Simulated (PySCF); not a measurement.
# What PBE and CCSD(T) cost for SiNH3Cl4

SiNH3Cl4 has 9 atoms, and is taken here as neutral and with spin multiplicity 1. A run at the CCSD(T)/def2-SVP level (119 basis functions) needed 49 s in PySCF, on 2 threads of an Intel Xeon Platinum 8488C (Sapphire Rapids). Every run below took under five minutes.

Neighbour distances: Si–Cl 2.08 to 2.10 Å, Si–N 2.07 Å, N–H 1.02 Å. Single points, run with PySCF 2.14.0. Settings: density fitting. Hardware for each run: 2 threads of an Intel Xeon Platinum 8488C (Sapphire Rapids).

| Method | Basis | Energy (hartree) | Correlation energy (hartree) | HOMO–LUMO gap (eV) | Dipole (D) | Wall time | Notes |
| --- | --- | --- | --- | --- | --- | --- | --- |
| PBE-D4 | def2-TZVPP (283 functions) | −2186.20310 | – | 5.37 | 5.81 | 21 s |  |
| SVWN5 | def2-TZVPP (283 functions) | −2179.64036 | – | 5.27 | 5.84 | 15 s |  |
| r²SCAN-D4 | def2-TZVPP (283 functions) | −2186.99026 | – | 6.08 | 5.99 | 36 s |  |
| B3LYP-D4 | def2-TZVPP (283 functions) | −2187.25046 | – | 7.19 | 5.93 | 19 s |  |
| PBE0-D4 | def2-TZVPP (283 functions) | −2186.38270 | – | 7.77 | 5.97 | 19 s |  |
| ωB97M-V | def2-TZVPP (283 functions) | −2187.03548 | – | 11.87 | 5.96 | 83 s |  |
| B2PLYP | def2-TZVPP (283 functions) | −2186.47374 | – | – | – | 20 s | 26 frozen orbitals |
| MP2 | def2-TZVPP (283 functions) | −2184.53707 | −1.11728 | – | – | 6.0 s | 26 frozen orbitals |
| CCSD(T) | def2-SVP (119 functions) | −2183.51036 | −0.89697 | – | – | 49 s | 26 frozen orbitals |

On like hardware and at like settings, ωB97M-V/def2-TZVPP took about 3.9 times as long as PBE-D4/def2-TZVPP, B2PLYP/def2-TZVPP about as long and MP2/def2-TZVPP about 0.29 times. A ratio under one can come from fewer iterations or a quieter host. No ratio to PBE-D4/def2-TZVPP is drawn for CCSD(T)/def2-SVP, since the runs differ in settings.

The CCSD(T)/def2-SVP run was launched with `python input.py`.

Each time is the wall time of a single run on a host shared with other jobs, which makes it rough. The results hold for the settings shown, and need not be converged.
